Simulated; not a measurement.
How long does PBE0 take for SiH4SCl?

SiH4SCl (SMILES [SH2+][SiH2]Cl) has 7 atoms, and is taken here with a charge of +1 and with spin multiplicity 1. A geometry optimisation at the PBE0-D4/def2-TZVP level (135 basis functions) took 31 s, on 1 thread of an Arm Neoverse V2.

Neighbour distances at the start: Si–Cl 2.02 Å, Si–S 2.37 Å, S–H 1.37 Å, Si–H 1.49 Å. Geometry optimisations, run with an electronic-structure code. Settings: def2-TZVP (135 functions).

Method   Energy (hartree)  Wall time  Hardware
HF       −1148.12218       21 s       1 thread, Arm Neoverse V1
PBE0-D4  −1149.68305       31 s       1 thread, Arm Neoverse V2

No ratio is drawn from the two times, since the runs differ in hardware.

The PBE0-D4 run was launched with:
    dft run input.yaml --threads 1 --pin off --max-ram 2560MiB --backend cpu --events-out ev --progress --plain --runs-dir out

Times are wall-clock times, each measured once on a host shared with other jobs, which makes it rough. The program was a development build of December 2026, and later builds may differ in speed. Unless noted, its times include a search for a lower state from other starts. The results hold for the settings shown, and need not be converged.
